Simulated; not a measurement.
CAlGe: results and run times by method

CAlGe has 3 atoms, and is taken here as neutral and with spin multiplicity 2. A run at the CCSDT(Q)/cc-pVDZ level (59 basis functions) finished in 1.8 min, on 1 thread of an Arm Neoverse N1. Every run below took under five minutes.

Neighbour distances: Al–Ge 2.47 Å, Ge–C 1.87 Å, Al–C 1.98 Å. Single points, run with an electronic-structure code. Settings: cc-pVDZ (59 functions). Each one ran with 1 thread of an Arm Neoverse N1.

Method               Energy (hartree)  Correlation energy (hartree)  Wall time  Notes
BLYP                 −2357.43192       –                             18 s       unrestricted
PBE                  −2356.87998       –                             18 s       unrestricted
r²SCAN               −2357.30957       –                             38 s       unrestricted
HF                   −2354.99326       –                             16 s       unrestricted
B3LYP                −2357.43346       –                             9.5 s      unrestricted
PBE0                 −2356.94507       –                             11 s       unrestricted
ωB97M-V              −2357.23065       –                             41 s       unrestricted
B2PLYP               −2356.79765       –                             28 s       20 frozen orbitals; unrestricted
MP2                  −2355.19094       −0.19767                      31 s       20 frozen orbitals; unrestricted
RPA@PBE              −2355.37939       −0.44034                      25 s       20 frozen orbitals; unrestricted
FIC-NEVPT4(SD)(9,9)  −2355.26593       –                             35 s       frozen core; restricted open-shell
CCSD(T)              −2355.27392       −0.30519                      45 s       20 frozen orbitals; restricted open-shell
CCSDT(Q)             −2355.27756       −0.30883                      1.8 min    20 frozen orbitals; restricted open-shell

No ratio to PBE is drawn for the higher levels, because of different settings or searches for a lower state. ⟨S²⟩ of the unrestricted determinant reaches 2.02, against 0.75 for a pure spin state. CCSDT(Q) lies 3.64 millihartree below CCSD(T). The T1 diagnostic reaches 0.076, so coupled cluster is less dependable here than usual.

The CCSDT(Q) run was launched with:
    dft run in.yaml --threads 1 --pin off --events-out ev --progress --plain --max-ram 2393MiB

Each time is the wall time of a single run on a shared host, where other jobs can slow it. The times of the program are those of a development build of December 2026. Unless noted, its times include a search for a lower state from other starts. The results hold for the settings shown, and need not be converged.
